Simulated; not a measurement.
# In4Sb3As at 3 levels of theory: results, times and hardware

The system is a periodic cell of composition In4Sb3As. A relaxation of cell and atoms at the r²SCAN level (16 atoms, 4×4×4 k mesh) took 6.9 min, on 8 threads of an Arm Neoverse V2. Every run below took under ten minutes.

Starting cell: 16 atoms, space group P1, edges of 7.806, 7.806 and 9.014 Å, angles of 90°, 106.8° and 99.6°, 32.37 Å³ per atom. Relaxations of cell and atoms, run with an electronic-structure code. Settings: a 4×4×4 k mesh; no spin polarisation. Each run used 8 threads of an Arm Neoverse V2.

| Method | Basis | Relaxed volume (Å³/atom) | Gap (eV) | Wall time |
| --- | --- | --- | --- | --- |
| LDA | PAW (an earlier set), 420 eV | 31.89 | none | 3.2 min |
| PBE | PAW (an earlier set), 420 eV | 34.69 | none | 3.5 min |
| r²SCAN | PAW (an earlier set), 500 eV | 33.45 | none | 6.9 min |

No ratio to PBE is drawn for r²SCAN, since the runs differ in settings.

The r²SCAN run was launched with `dft run input.yaml --threads 8 --pin off --max-ram 22528MiB --backend cpu --events-out ev --progress --plain --runs-dir out`.

Each time is the wall time of a single run on a host shared with other jobs, which makes it rough. The program was a development build of December 2026, and later builds may differ in speed. The results hold for the settings shown, and need not be converged.
